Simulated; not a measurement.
How long does CCSD(T) take for CH5BFNO?

CH5BFNO (SMILES BNC(O)F) has 10 atoms, and is taken here as neutral and with spin multiplicity 1. A run at the CCSD(T)/def2-TZVPP level (225 basis functions) needed 72 s, on 4 threads of an Arm Neoverse V2. Every run below took under five minutes.

Neighbour distances include: C–F 1.38 Å, C–O 1.37 Å, C–N 1.42 Å, B–N 1.39 Å. Single points, run with an electronic-structure code. Hardware for each run: 4 threads of an Arm Neoverse V2.

Method     Basis                       Energy (hartree)  Correlation energy (hartree)  HOMO–LUMO gap (eV)  Dipole (D)  Wall time  Notes
PBE-D4     def2-TZVPP (225 functions)  −295.61091        –                             5.96                1.74        1.4 s      also forces
r²SCAN-D4  def2-TZVPP (225 functions)  −295.79233        –                             6.64                1.74        2.6 s      also forces
PBE0-D4    def2-TZVPP (225 functions)  −295.62400        –                             8.44                –           1.5 s
ωB97M-V    def2-TZVPP (225 functions)  −295.84269        –                             12.70               1.73        6.0 s      also forces
ωB97X-V    def2-TZVPP (225 functions)  −295.84942        –                             13.03               –           3.9 s
B2PLYP     def2-TZVPP (225 functions)  −295.73603        –                             –                   –           2.8 s      5 frozen orbitals
MP2        def2-QZVPP (435 functions)  −295.43187        −1.04196                      –                   –           11 s       5 frozen orbitals
CCSD(T)    def2-TZVPP (225 functions)  −295.40510        −1.02867                      –                   –           72 s       5 frozen orbitals

With matching settings and hardware, r²SCAN-D4/def2-TZVPP took about 1.8 times as long as PBE-D4/def2-TZVPP, and ωB97M-V/def2-TZVPP about 4.1 times. No ratio to PBE-D4/def2-TZVPP is drawn for the other higher levels, since the runs differ in settings.

The CCSD(T)/def2-TZVPP run was launched with:
    dft run in.yaml --threads 4 --pin off --events-out ev --progress --plain --max-ram 10444MiB

Times are wall-clock times, each measured once on a host shared with other jobs, which makes it rough. The program was a development build of December 2026, and later builds may differ in speed. Unless noted, its times include a search for a lower state from other starts. The results hold for the settings shown, and need not be converged.
